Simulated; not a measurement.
# The cost of calculations on LiIn3

The system is a crystal of composition LiIn3. A run at the r²SCAN level (4 atoms, 12×12×12 k mesh) took 42 s, on 1 thread of an Intel Xeon 6975P-C (Granite Rapids).

Cell: 4 atoms, space group Fm-3m, edges of 5.193 Å, angles of 60°, 24.76 Å³ per atom. Single points with forces and stress, run with an electronic-structure code. Settings: no spin polarisation. Hardware for each run: 1 thread of an Intel Xeon 6975P-C (Granite Rapids).
- PBE (plane waves to 420 eV with PAW; 4×4×4 mesh): 0.83 s; no gap, pressure −0.6 GPa
- r²SCAN (plane waves to 500 eV with PAW; 12×12×12 mesh; also bands on a path, DOS, Bader charges, populations and fields on a grid): 42 s; no gap, pressure −1.3 GPa

No ratio is drawn from the two times, since the runs differ in settings.

The r²SCAN run was launched with `dft run input.yaml --threads 1 --pin off --max-ram 3072MiB --backend cpu --events-out ev --progress --plain --runs-dir out`.

Each time is the wall time of a single run on a host shared with other jobs, which makes it rough. The program was a development build of December 2026, and later builds may differ in speed. Results belong to these settings; their convergence is not shown here.
